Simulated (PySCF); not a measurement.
C16H12N2O at 3 levels of theory: results, times and hardware

C16H12N2O (SMILES O=Cc1cn(-c2ccccc2)nc1-c1ccccc1) has 31 atoms, and is taken here as neutral and with spin multiplicity 1. An NMR calculation at the B3LYP/pcSseg-1 level (383 basis functions) took 4.8 min in PySCF, on 1 thread of an AMD EPYC 9R14 (Zen 4). Every run below took under ten minutes.

Neighbour distances include: C–O 1.21 Å, N–N 1.34 Å, C–N 1.32 to 1.40 Å, C–C 1.38 to 1.46 Å. NMR calculations, computed with PySCF 2.14.0 (with in-house routines). Settings: pcSseg-1 (383 functions); density fitting. Each one ran with 1 thread of an AMD EPYC 9R14 (Zen 4).

Method  Mean C shielding (ppm)  Mean H shielding (ppm)  HOMO–LUMO gap (eV)  Wall time
PBE     46.6                    23.47                   3.04                6.7 min
B3LYP   42.8                    23.69                   4.66                4.8 min
PBE0    48.5                    23.44                   5.05                5.3 min

No ratio to PBE is drawn for B3LYP or PBE0, because of possibly different loads on the hosts. A busy host probably lengthened the runs of PBE, B3LYP and PBE0.

Times are wall-clock times, each measured once on a shared host, where other jobs can slow it. The results hold for the settings shown, and need not be converged.
